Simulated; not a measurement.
# How long does CCSDT(Q) take for GeNHO?

GeNHO has 4 atoms, and is taken here with a charge of +1 and with spin multiplicity 2. A run at the CCSDT(Q)/cc-pVDZ level (60 basis functions) took 2.6 min, on 1 thread of an Intel Xeon Platinum 8259CL (Cascade Lake).

Neighbour distances: Ge–N 1.93 Å, N–O 1.18 Å, Ge–H 1.59 Å. Single points, computed with an electronic-structure code. Hardware for each run: 1 thread of an Intel Xeon Platinum 8259CL (Cascade Lake).

| Method | Basis | Energy (hartree) | Correlation energy (hartree) | Wall time | Notes |
| --- | --- | --- | --- | --- | --- |
| PBE | cc-pVDZ (60 functions) | −2206.70985 | – | 8.5 s | unrestricted |
| r²SCAN | cc-pVDZ (60 functions) | −2207.06652 | – | 11 s | unrestricted |
| HF | cc-pVDZ (60 functions) | −2204.83507 | – | 15 s | unrestricted |
| B3LYP | cc-pVDZ (60 functions) | −2207.18674 | – | 4.0 s | unrestricted |
| PBE0 | cc-pVDZ (60 functions) | −2206.73498 | – | 4.9 s | unrestricted |
| ωB97M-V | cc-pVDZ (60 functions) | −2206.98594 | – | 16 s | unrestricted |
| B2PLYP | cc-pVDZ (60 functions) | −2206.61463 | – | 10 s | 16 frozen orbitals; unrestricted |
| MP2 | 6-31G (49 functions) | −2204.83624 | −0.39263 | 18 s | 11 frozen orbitals; unrestricted; also forces |
| RPA@PBE | cc-pVDZ (60 functions) | −2205.44489 | −0.68408 | 12 s | 16 frozen orbitals; unrestricted |
| CCSD(T) | cc-pVDZ (60 functions) | −2205.27743 | −0.44236 | 5.5 s | 16 frozen orbitals; unrestricted; no search from other starts |
| CCSDT(Q) | cc-pVDZ (60 functions) | −2205.28552 | −0.46530 | 2.6 min | 16 frozen orbitals; restricted open-shell |

No ratio to PBE/cc-pVDZ is drawn for the higher levels, because of different settings or searches for a lower state. ⟨S²⟩ of the unrestricted determinant reaches 1.28, against 0.75 for a pure spin state. The T1 diagnostic reaches 0.074, so coupled cluster is less dependable here than usual.

The CCSDT(Q)/cc-pVDZ run was launched with `dft run in.yaml --threads 1 --pin off --events-out ev --progress --plain --max-ram 2393MiB`.

Each time is the wall time of a single run on a shared host, where other jobs can slow it. The program was a development build of December 2026, and later builds may differ in speed. Unless noted, its times include a search for a lower state from other starts. The results hold for the settings shown, and need not be converged.
